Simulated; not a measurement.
# CH3F3Ge at 2 levels of theory: results, times and hardware

CH3F3Ge has 8 atoms, and is taken here as neutral and with spin multiplicity 1. A run at the r²SCAN-D4/def2-SVP level (103 basis functions) took 0.92 s, on 2 threads of an Intel Xeon 6975P-C (Granite Rapids). Every run below took under ten seconds.

Neighbour distances include: Ge–F 1.82 Å, Ge–C 2.11 Å, C–F 1.41 Å, F–H 0.96 Å. No bond of normal length joins CH2F2Ge and HF, which come within 1.69 Å. Single points, run with an electronic-structure code. Each one ran with 2 threads of an Intel Xeon 6975P-C (Granite Rapids).

| Method | Basis | Energy (hartree) | HOMO–LUMO gap (eV) | Wall time | Notes |
| --- | --- | --- | --- | --- | --- |
| r²SCAN-D4 | def2-SVP (103 functions) | −2415.76220 | 3.25 | 0.92 s | no search from other starts |
| HF | STO-3G (41 functions) | −2384.93124 | – | 0.16 s |  |

No cost ratio is given, since the runs differ in settings.

The r²SCAN-D4/def2-SVP run was launched with `dft run input.yaml --threads 2 --pin off --max-ram 4350MiB --events-out events.jsonl --progress --plain --runs-dir runs`.

Times are wall-clock times, each measured once on a host shared with other jobs, which makes it rough. The times of the program are those of a development build of December 2026. Unless noted, its times include a search for a lower state from other starts. The results hold for the settings shown, and need not be converged.
